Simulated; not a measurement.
# What PBE and PBE0 cost for Ca3H4O5

Ca3H4O5 has 12 atoms, and is taken here as neutral and with spin multiplicity 3, which need not be its ground state. A run at the PBE0-D4/def2-TZVP level (287 basis functions) took 35 s, on 4 threads of an Arm Neoverse V2. Every run below took under five minutes.

Neighbour distances: Ca–Ca 3.17 to 3.29 Å, Ca–O 2.05 to 2.35 Å, O–H 0.96 Å. Single points, run with an electronic-structure code. Each one ran with 4 threads of an Arm Neoverse V2.
- PBE-D4 (def2-TZVP, 287 functions; unrestricted; no search from other starts; started from an earlier run): 74 s; energy −2410.72195 hartree
- B3LYP5 (def2-mTZVPP, 224 functions; restricted open-shell): 3.2 min; energy −2411.40794 hartree
- PBE0-D4 (def2-TZVP, 287 functions; unrestricted; no search from other starts): 35 s; energy −2410.81976 hartree

No ratio to PBE-D4/def2-TZVP is drawn for B3LYP5/def2-mTZVPP or PBE0-D4/def2-TZVP, since the runs differ in settings.

The PBE0-D4/def2-TZVP run was launched with `dft run in.yaml --threads 4 --pin off --events-out ev --progress --plain --max-ram 4787MiB`.

Times are wall-clock times, each measured once on a host shared with other jobs, which makes it rough. The program was a development build of December 2026, and later builds may differ in speed. Unless noted, its times include a search for a lower state from other starts. Results belong to these settings; their convergence is not shown here.
